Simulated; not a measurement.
# C2H5BrSi: results and run times by method

C2H5BrSi (SMILES C=C([SiH3])Br) has 9 atoms, and is taken here as neutral and with spin multiplicity 1. A run at the CCSD(T)/def2-TZVPP level (222 basis functions) took 93 s, on 4 threads of an Arm Neoverse V1.

Neighbour distances include: C–Br 1.90 Å, Si–C 1.87 Å, C–C 1.33 Å, Si–H 1.48 to 1.49 Å. Single points, computed with an electronic-structure code. Each run used 4 threads of an Arm Neoverse V1.

| Method | Basis | Energy (hartree) | Correlation energy (hartree) | HOMO–LUMO gap (eV) | Dipole (D) | Wall time | Notes |
| --- | --- | --- | --- | --- | --- | --- | --- |
| PBE-D4 | def2-TZVPP (222 functions) | −2942.23551 | – | 4.61 | 1.31 | 2.1 s | also forces |
| r²SCAN-D4 | def2-TZVPP (222 functions) | −2942.78667 | – | 5.01 | 1.44 | 4.2 s | also forces |
| PBE0-D4 | def2-TZVPP (222 functions) | −2942.36263 | – | 6.70 | – | 2.6 s |  |
| ωB97M-V | def2-TZVPP (222 functions) | −2942.66704 | – | 10.97 | 1.47 | 10 s | also forces |
| ωB97X-V | def2-TZVPP (222 functions) | −2942.57213 | – | 11.20 | – | 7.0 s |  |
| B2PLYP | def2-TZVPP (222 functions) | −2942.29895 | – | – | – | 4.6 s | 16 frozen orbitals |
| MP2 | def2-QZVPP (423 functions) | −2941.14450 | −1.07400 | – | – | 18 s | 16 frozen orbitals |
| CCSD(T) | def2-TZVPP (222 functions) | −2940.80574 | −0.79713 | – | – | 93 s | 16 frozen orbitals |

At the same numerical settings on the same kind of machine, r²SCAN-D4/def2-TZVPP took about 2.0 times as long as PBE-D4/def2-TZVPP, and ωB97M-V/def2-TZVPP about 4.8 times. No ratio to PBE-D4/def2-TZVPP is drawn for the other higher levels, since the runs differ in settings.

The CCSD(T)/def2-TZVPP run was launched with `dft run in.yaml --threads 4 --pin off --events-out ev --progress --plain --max-ram 10444MiB`.

Each time is the wall time of a single run on a host shared with other jobs, which makes it rough. The times of the program are those of a development build of December 2026. Unless noted, its times include a search for a lower state from other starts. The results hold for the settings shown, and need not be converged.
